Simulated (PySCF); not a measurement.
# C5H7O2Se: results and run times by method

C5H7O2Se (SMILES O=C([O-])C1CC[Se]C1) has 15 atoms, and is taken here with a charge of −1 and with spin multiplicity 1. A TDDFT calculation at the PBE0/def2-SVPD level (243 basis functions) finished in 60 s in PySCF, on 1 thread of an Arm Neoverse V1. Every run below took under five minutes.

Neighbour distances: C–Se 1.97 to 2.03 Å, C–O 1.23 Å, C–C 1.49 to 1.63 Å, C–H 1.09 Å. TDDFT calculations with polarisability, run with PySCF 2.14.0 (with in-house routines). Settings: density fitting. Hardware for each run: 1 thread of an Arm Neoverse V1.

| Method | Basis | Lowest singlet excitation (eV) | HOMO–LUMO gap (eV) | Wall time | Notes |
| --- | --- | --- | --- | --- | --- |
| BLYP | STO-3G (60 functions) | 1.80 | 1.69 | 11 s | 1 singlet |
| PBE0 | def2-SVPD (243 functions) | 4.00 | 4.77 | 60 s | 6 singlets and 2 triplets |

No cost ratio is given, since the runs differ in settings.

Times are wall-clock times, each measured once on a shared host, where other jobs can slow it. The results hold for the settings shown, and need not be converged.
